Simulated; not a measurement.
# CH8AlClSi2 at 8 levels of theory: results, times and hardware

CH8AlClSi2 has 13 atoms, and is taken here as neutral and with spin multiplicity 1. A run at the CCSD(T)/def2-TZVPP level (311 basis functions) needed 17 min, on 4 threads of an Arm Neoverse V1.

Neighbour distances include: Si–Cl 2.20 Å, Al–Cl 2.50 Å, Al–Si 2.40 Å, Si–C 1.86 Å. Single points, computed with an electronic-structure code. Each run used 4 threads of an Arm Neoverse V1.

| Method | Basis | Energy (hartree) | Correlation energy (hartree) | HOMO–LUMO gap (eV) | Dipole (D) | Wall time | Notes |
| --- | --- | --- | --- | --- | --- | --- | --- |
| PBE-D4 | def2-TZVPP (311 functions) | −1323.94484 | – | 4.34 | 1.38 | 4.6 s | also forces |
| r²SCAN-D4 | def2-TZVPP (311 functions) | −1324.49436 | – | 4.86 | 1.45 | 9.5 s | also forces |
| PBE0-D4 | def2-TZVPP (311 functions) | −1324.07527 | – | 6.24 | – | 6.5 s |  |
| ωB97M-V | def2-TZVPP (311 functions) | −1324.50890 | – | 10.03 | 1.60 | 24 s | also forces |
| ωB97X-V | def2-TZVPP (311 functions) | −1324.42043 | – | 10.50 | – | 16 s |  |
| B2PLYP | def2-TZVPP (311 functions) | −1324.09210 | – | – | – | 11 s | 21 frozen orbitals |
| MP2 | def2-QZVPP (577 functions) | −1322.70246 | −0.75803 | – | – | 47 s | 21 frozen orbitals |
| CCSD(T) | def2-TZVPP (311 functions) | −1322.71582 | −0.81095 | – | – | 17 min | 21 frozen orbitals |

At the same numerical settings on the same kind of machine, r²SCAN-D4/def2-TZVPP took about 2.1 times as long as PBE-D4/def2-TZVPP, and ωB97M-V/def2-TZVPP about 5.2 times. No ratio to PBE-D4/def2-TZVPP is drawn for the other higher levels, since the runs differ in settings.

The CCSD(T)/def2-TZVPP run was launched with `dft run in.yaml --threads 4 --pin off --events-out ev --progress --plain --max-ram 10444MiB`.

Times are wall-clock times, each measured once on a shared host, where other jobs can slow it. The program was a development build of December 2026, and later builds may differ in speed. Unless noted, its times include a search for a lower state from other starts. Results belong to these settings; their convergence is not shown here.
